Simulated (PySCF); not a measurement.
# What PBE and B3LYP cost for C2H2BFO2

C2H2BFO2 (SMILES FC1=COBO1) has 8 atoms, and is taken here as neutral and with spin multiplicity 1. An NMR calculation at the B3LYP/pcSseg-2 level (244 basis functions) needed 23 s in PySCF, on 1 thread of an Arm Neoverse V1.

Neighbour distances include: C–F 1.30 Å, C–O 1.34 to 1.38 Å, B–O 1.37 to 1.39 Å, C–C 1.34 Å. NMR calculations, computed with PySCF 2.14.0 (with in-house routines). Settings: pcSseg-2 (244 functions); density fitting. Each one ran with 1 thread of an Arm Neoverse V1.
- BLYP: 36 s; mean C shielding 33.1 ppm, mean H shielding 25.77 ppm, HOMO–LUMO gap 5.01 eV
- PBE: 35 s; mean C shielding 38.5 ppm, mean H shielding 25.54 ppm, HOMO–LUMO gap 5.04 eV
- B3LYP: 23 s; mean C shielding 36.6 ppm, mean H shielding 25.79 ppm, HOMO–LUMO gap 6.70 eV
- PBE0: 24 s; mean C shielding 42.7 ppm, mean H shielding 25.62 ppm, HOMO–LUMO gap 7.15 eV
- ωB97X-D: 30 s; mean C shielding 41.7 ppm, mean H shielding 25.76 ppm, HOMO–LUMO gap 10.80 eV

At the same numerical settings on the same kind of machine, PBE0 took about 0.67 times as long as PBE. A ratio under one can come from fewer iterations or a quieter host.

Times are wall-clock times, each measured once on a host shared with other jobs, which makes it rough. The results hold for the settings shown, and need not be converged.
